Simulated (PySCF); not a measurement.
# Timings for CH8N2SSi2: KT2 and PBE0

CH8N2SSi2 has 14 atoms, and is taken here as neutral and with spin multiplicity 1. An NMR calculation at the PBE0/pcSseg-1 level (163 basis functions) took 39 s in PySCF, on 1 thread of an Arm Neoverse N1. Every run below took under five minutes.

Neighbour distances include: Si–S 2.13 Å, Si–Si 2.55 Å, C–S 1.82 Å, Si–N 1.75 Å. NMR calculations, computed with PySCF 2.14.0 (with in-house routines). Settings: density fitting. Each run used 1 thread of an Arm Neoverse N1.

| Method | Basis | Mean C shielding (ppm) | Mean H shielding (ppm) | HOMO–LUMO gap (eV) | Wall time | Notes |
| --- | --- | --- | --- | --- | --- | --- |
| KT2 | pcSseg-2 (349 functions) | 172.2 | 27.94 | 4.50 | 2.0 min |  |
| PBE0 | pcSseg-1 (163 functions) | 174.4 | 28.34 | 6.85 | 39 s | also field gradients and fields on a grid |

No ratio is drawn from the two times, since the runs differ in settings.

Times are wall-clock times, each measured once on a host shared with other jobs, which makes it rough. Results belong to these settings; their convergence is not shown here.
